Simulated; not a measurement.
# What PBE and CCSD(T) cost for SiSbH4

SiSbH4 (SMILES [SiH2][SbH2]) has 6 atoms, and is taken here as neutral and with spin multiplicity 2. A run at the CCSD(T)/def2-TZVPP level (148 basis functions) took 4.7 min, on 4 threads of an Intel Xeon Platinum 8259CL (Cascade Lake). Every run below took under five minutes.

Neighbour distances: Si–Sb 2.54 Å, Sb–H 1.71 to 1.75 Å, Si–H 1.45 to 1.50 Å. The geometry need not be a minimum. Single points with forces, computed with an electronic-structure code. Settings: def2-TZVPP (148 functions); unrestricted; core potential. Hardware for each run: 4 threads of an Intel Xeon Platinum 8259CL (Cascade Lake).
- PBE-D4: 2.1 s; energy −531.94302 hartree, dipole 0.50 D
- r²SCAN-D4: 4.1 s; energy −532.16728 hartree, dipole 0.36 D
- B3LYP-D4: 2.6 s; energy −532.21611 hartree, dipole 0.42 D
- HSE06-D4: 3.5 s; energy −531.97554 hartree, dipole 0.37 D
- ωB97M-V: 7.5 s; energy −532.01881 hartree, dipole 0.26 D
- CCSD(T) (9 frozen orbitals): 4.7 min; energy −530.98706 hartree, correlation energy −0.50584 hartree

No ratio to PBE-D4 is drawn for the higher levels, because of different settings or searches for a lower state.

The CCSD(T) run was launched with `dft run in.yaml --threads 4 --pin off --events-out ev --progress --plain --max-ram 5222MiB`.

Times are wall-clock times, each measured once on a shared host, where other jobs can slow it. The program was a development build of December 2026, and later builds may differ in speed. Unless noted, its times include a search for a lower state from other starts. Results belong to these settings; their convergence is not shown here.
